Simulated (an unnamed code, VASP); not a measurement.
# What PBE and B3LYP cost for TiSn

The system is a crystal of composition TiSn. A run at the B3LYP level (2 atoms, 4×4×4 k mesh) needed 7.7 s in the unnamed code, on one NVIDIA H100 GPU and 2 threads of an AMD EPYC 7R13 (Zen 3).

Cell: 2 atoms, space group Fm-3m, edges of 3.961 Å, angles of 60°, 21.96 Å³ per atom. Single points with forces and stress, run with the unnamed code.

| Method | Basis | k mesh | Gap (eV) | Pressure (GPa) | Wall time | Hardware | Notes |
| --- | --- | --- | --- | --- | --- | --- | --- |
| PBE | PAW, 420 eV | 5×5×5 | none | 0.0 | 0.91 s | 2 threads, Intel Xeon 6975P-C (Granite Rapids) | no spin polarisation; also bands on a path |
| r²SCAN | PAW, 500 eV | 5×5×5 | none | −0.9 | 1.6 s | 2 threads, Intel Xeon 6975P-C (Granite Rapids) | no spin polarisation; also bands on a path and fields on a grid |
| B3LYP | PAW, 420 eV | 4×4×4 | none | 0.7 | 7.7 s | 1 × NVIDIA H100 + 2 threads, AMD EPYC 7R13 (Zen 3) | no spin polarisation |
| PBE0+SOC | fully relativistic PAW, 420 eV | 4×4×4 | none | −2.7 | 71 s | 1 × NVIDIA H100 + 2 threads, AMD EPYC 7R13 (Zen 3) | noncollinear spin |
| PBEsol0 | PAW, 420 eV | 4×4×4 | none | −5.7 | 16 s | 1 × NVIDIA H100 + 2 threads, AMD EPYC 7R13 (Zen 3) | no spin polarisation |

No ratio to PBE is drawn for the higher levels, since the runs differ in hardware or settings.

The starting cell is the same as above. Relaxations of cell and atoms, run with VASP 6.6.1. Settings: no spin polarisation.

| Method | Basis | k mesh | Relaxed volume (Å³/atom) | Gap (eV) |
| --- | --- | --- | --- | --- |
| PBE-D4 | PAW (Sn_d, Ti_sv), 600 eV | 8×8×8 | 21.36 | none |
| PBE0 | PAW (Sn_d, Ti_sv), 500 eV | 4×4×4 | 21.20 | none |

PBE0 includes a first relaxation with PBE.

Starting cell: 2 atoms, space group Fm-3m, edges of 3.589 Å, angles of 60°, 16.34 Å³ per atom. Relaxation of cell and atoms, run with the unnamed code. Settings: plane waves to 500 eV with PAW; a 6×6×6 k mesh; no spin polarisation. r²SCAN took 13 s on 1 thread of an AMD EPYC 7R43 (Zen 3). Result: relaxed volume 21.74 Å³/atom, no gap.

The r²SCAN (relaxation) run was launched with `dft run input.yaml --threads 1 --pin off --max-ram 2560MiB --backend cpu --events-out ev --progress --plain --runs-dir out`.

Times are wall-clock times, each measured once on a shared host, where other jobs can slow it. Other jobs may have used the GPU too. The unnamed code was a development build of December 2026, and later builds may differ in speed. With spin, its times can include a search for a lower state. The 4×4×4 mesh is coarse, and a denser one would cost more. Results belong to these settings; their convergence is not shown here.
